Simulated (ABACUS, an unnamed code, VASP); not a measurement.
# What PBE and G₀W₀@PBE cost for NiO

The system is a crystal of composition NiO. A run at the G₀W₀@PBE level (4 atoms, 3×3×3 k mesh) needed 2.7 min in VASP, with 4 MPI ranks on an AMD EPYC 7R13 (Zen 3).

Starting cell: 2 atoms, space group Fm-3m, edges of 2.950 Å, angles of 60°, 9.08 Å³ per atom. Relaxations of cell and atoms, run with VASP 6.6.1. Further output: populations. Settings: plane waves to 600 eV with PAW (Ni, O); spin-polarised.

| Method | k mesh | Relaxed volume (Å³/atom) | Gap (eV) | Net moment (μB) | Wall time | Hardware | Notes |
| --- | --- | --- | --- | --- | --- | --- | --- |
| PBE | 11×11×11 | 9.34 | none | 1.77 | 46 s | 1 MPI rank, Intel Xeon Platinum 8259CL (Cascade Lake) |  |
| revPBE | 11×11×11 | 9.63 | none | 1.88 | 2.0 min | 1 MPI rank, Intel Xeon Platinum 8259CL (Cascade Lake) |  |
| r²SCAN | 11×11×11 | 9.17 | 0.77 | 2.00 | 5.5 min | 1 MPI rank, Intel Xeon Platinum 8259CL (Cascade Lake) |  |
| r²SCAN50 | 5×5×5 | 9.00 | 7.86 | 2.00 | 11 min | 1 MPI rank, Intel Xeon Platinum 8559C (Emerald Rapids) | PRECFOCK = Fast |

No ratio to PBE is drawn for r²SCAN or r²SCAN50, because of different hardware or settings or possibly different numbers of steps. The cell relaxes to 9.17 Å³ per atom with r²SCAN, against 9.34 with PBE. The times of r²SCAN and r²SCAN50 include a first step with PBE, which took 44 s and 7.2 s.

The cell is the same as at the start above. Single points with forces and stress, run with the unnamed code. Settings: spin-polarised.

| Method | Basis | k mesh | Gap (eV) | Pressure (GPa) | Net moment (μB) | Hardware | Notes |
| --- | --- | --- | --- | --- | --- | --- | --- |
| PBE | PAW, 420 eV | 11×11×11 | none | 5.7 | 1.73 | 2 threads, Arm Neoverse V1 |  |
| r²SCAN | PAW, 500 eV | 11×11×11 | 0.82 | 2.7 | 2.00 | 2 threads, Arm Neoverse V1 | also bands on a path |
| HF | PAW, 420 eV | 6×6×6 | 13.62 | 14.1 | 2.00 | 2 threads, Arm Neoverse V1 | also bands on a path and fields on a grid |
| HSE06 | PAW, 420 eV | 8×8×8 | 3.03 | 3.4 | 2.00 | 1 × NVIDIA H100 + 2 threads, AMD EPYC 7R13 (Zen 3) | also bands on a path |

No ratio to PBE is drawn for r²SCAN or HSE06, since the runs differ in hardware or settings.

Another cell: 4 atoms, space group Fm-3m, edges of 5.109 Å, angles of 33.6°, 9.08 Å³ per atom. Single points with populations, run with VASP 6.6.1. Settings: spin-polarised.

| Method | Basis | k mesh | Gap (eV) | Pressure (GPa) | Net moment (μB) | Wall time | Hardware | Notes |
| --- | --- | --- | --- | --- | --- | --- | --- | --- |
| PBE+U | PAW (Ni, O), 600 eV | 7×7×7 | 1.70 | 4.7 | 4.00 | 15 min | 1 MPI rank, AMD EPYC (Zen 5) | U = 4.67 eV on Ni; symmetry off |
| G₀W₀@HSE06 | PAW (Ni_GW, O_GW), 500 eV | 3×3×3 | 5.04 | – | – | 25 min | 4 MPI ranks, AMD EPYC 7R13 (Zen 3) | 112 bands; screening to 130 eV; PRECFOCK = Fast |
| G₀W₀@PBE | PAW (Ni_GW, O_GW), 500 eV | 3×3×3 | 2.26 | – | – | 2.7 min | 4 MPI ranks, AMD EPYC 7R13 (Zen 3) | 112 bands; screening to 130 eV; PRECFOCK = Fast |

No ratio to PBE+U is drawn for G₀W₀@HSE06 or G₀W₀@PBE, since the runs differ in hardware and settings. The 5.04 eV of G₀W₀@HSE06 is a quasiparticle gap; its starting point has 4.79 eV. Of the 2.7 min for G₀W₀@PBE, the GW step itself took 71 s.

Cell: 2 atoms, space group Fm-3m, edges of 2.950 Å, angles of 60°, 9.08 Å³ per atom. Single points with stress, run with ABACUS 3.10.1. Settings: spin-polarised.

| Method | Basis | k mesh | Gap (eV) | Pressure (GPa) | Net moment (μB) | Hardware |
| --- | --- | --- | --- | --- | --- | --- |
| PBE | PseudoDojo NC SR 0.4.1 PBE standard, 1333 eV | 9×9×9 | none | 6.1 | 1.84 | 4 MPI ranks, Intel Xeon 6975P-C (Granite Rapids) |
| r²SCAN | SG15 ONCV 1.2 PBE, 1537 eV | 7×7×7 | 0.73 | 1.5 | 2.00 | 4 MPI ranks, Intel Xeon Platinum 8488C (Sapphire Rapids) |

Each step of the G₀W₀@PBE run was launched with `mpirun -np 4 vasp_std > vasp.out`.

Each time is the wall time of a single run on a host shared with other jobs, which makes it rough. Gaps are read on the k mesh, which can miss the band edges. The 3×3×3 mesh is coarse, and a denser one would cost more. Some runs may not have reached the lowest state. The results hold for the settings shown, and need not be converged.
